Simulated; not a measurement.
# How long does r²SCAN take for C4H7FO3?

C4H7FO3 (SMILES COC1(F)COCO1) has 15 atoms, and is taken here as neutral and with spin multiplicity 1. A run at the r²SCAN-D4/def2-SVP level (147 basis functions) took 2.0 s, on 4 threads of an Arm Neoverse V1. Every run below took under ten seconds.

Neighbour distances: C–F 1.39 Å, C–O 1.36 to 1.43 Å, C–C 1.54 Å, C–H 1.09 to 1.11 Å. Single points, run with an electronic-structure code. Each one ran with 4 threads of an Arm Neoverse V1.

| Method | Basis | Energy (hartree) | Wall time | Notes |
| --- | --- | --- | --- | --- |
| r²SCAN-D4 | def2-SVP (147 functions) | −481.52388 | 2.0 s | no search from other starts |
| HF | STO-3G (47 functions) | −473.29444 | 0.20 s |  |

No cost ratio is given, since the runs differ in settings.

The r²SCAN-D4/def2-SVP run was launched with `dft run input.yaml --threads 4 --pin off --max-ram 7830MiB --events-out events.jsonl --progress --plain --runs-dir runs`.

Each time is the wall time of a single run on a host shared with other jobs, which makes it rough. The times of the program are those of a development build of December 2026. Unless noted, its times include a search for a lower state from other starts. Results belong to these settings; their convergence is not shown here.
